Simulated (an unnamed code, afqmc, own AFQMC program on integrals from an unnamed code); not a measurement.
# The cost of calculations on CuS

CuS has 2 atoms, and is taken here as neutral and with spin multiplicity 2.

Neighbour distances: Cu–S 2.08 Å. Single points, computed with the unnamed code. Settings: unrestricted.

| Method | Basis | Energy (hartree) | Correlation energy (hartree) | Wall time | Hardware | Notes |
| --- | --- | --- | --- | --- | --- | --- |
| BLYP | def2-SVP (49 functions) | −2038.41077 | – | 11 s | 1 thread, Arm Neoverse V1 |  |
| PBE | def2-SVP (49 functions) | −2037.89839 | – | 11 s | 1 thread, Arm Neoverse V1 |  |
| r²SCAN | def2-SVP (49 functions) | −2038.27762 | – | 25 s | 1 thread, Arm Neoverse V1 |  |
| HF | def2-SVP (49 functions) | −2036.10091 | – | 6.0 s | 1 thread, Arm Neoverse V1 |  |
| B3LYP | def2-SVP (49 functions) | −2038.38103 | – | 2.8 s | 1 thread, Arm Neoverse V1 |  |
| PBE0 | def2-SVP (49 functions) | −2037.93337 | – | 2.4 s | 1 thread, Arm Neoverse V1 |  |
| ωB97M-V | def2-SVP (49 functions) | −2038.20586 | – | 12 s | 1 thread, Arm Neoverse V1 |  |
| B2PLYP | def2-SVP (49 functions) | −2037.83968 | – | 3.4 s | 1 thread, Arm Neoverse V1 | 14 frozen orbitals |
| RPA@PBE | def2-SVP (49 functions) | −2036.63435 | −0.58780 | 13 s | 1 thread, Arm Neoverse V1 | 14 frozen orbitals |
| CCSD(T) | def2-SVP (49 functions) | −2036.50364 | −0.40273 | 35 s | 1 thread, Arm Neoverse V1 | 14 frozen orbitals |
| CCSD(T) | def2-QZVPP (170 functions) | −2037.19820 | −0.67303 | 42 s | 1 × NVIDIA H100 + 1 thread, AMD EPYC 7R13 (Zen 3) | 14 frozen orbitals |
| CCSDT(Q) | def2-SVP (49 functions) | −2036.50257 | −0.40165 | 94 s | 1 thread, Arm Neoverse V1 | 14 frozen orbitals |

No ratio to PBE/def2-SVP is drawn for the higher levels, because of different hardware or settings or searches for a lower state. CCSDT(Q)/def2-SVP lies 1.07 millihartree above CCSD(T)/def2-SVP.

The geometry is the same as above. Single points, computed with afqmc (an in-house AFQMC program). Settings: unrestricted; 17 correlated electrons; integrals made beforehand.

| Method | Basis | Energy (hartree) | Notes |
| --- | --- | --- | --- |
| AFQMC/HF | def2-SVP (49 functions) | −2036.50603 | phaseless, with the HF trial state; statistical error 3.42 millihartree |
| AFQMC/HF | def2-TZVPP (106 functions) | −2037.09341 | phaseless, with the HF trial state; statistical error 3.09 millihartree |

The AFQMC/HF/def2-TZVPP run was launched with `afqmc ham --method phaseless --trial hf --walkers 200 --populations 10 --least-time 40 --time-step 0.005 --steps-per-block 20 --equilibration-blocks 160 --max-blocks 4000 --target-error 0.0012000000000000001 --factor-cut 1e-05 --start spin_pure --seed 8993 --taylor-order 6`.

Times are wall-clock times, each measured once on a shared host, where other jobs can slow it. Other jobs may have used the GPU too. The unnamed code was a development build of December 2026, and later builds may differ in speed. Unless noted, its times include a search for a lower state from other starts. Results belong to these settings; their convergence is not shown here.
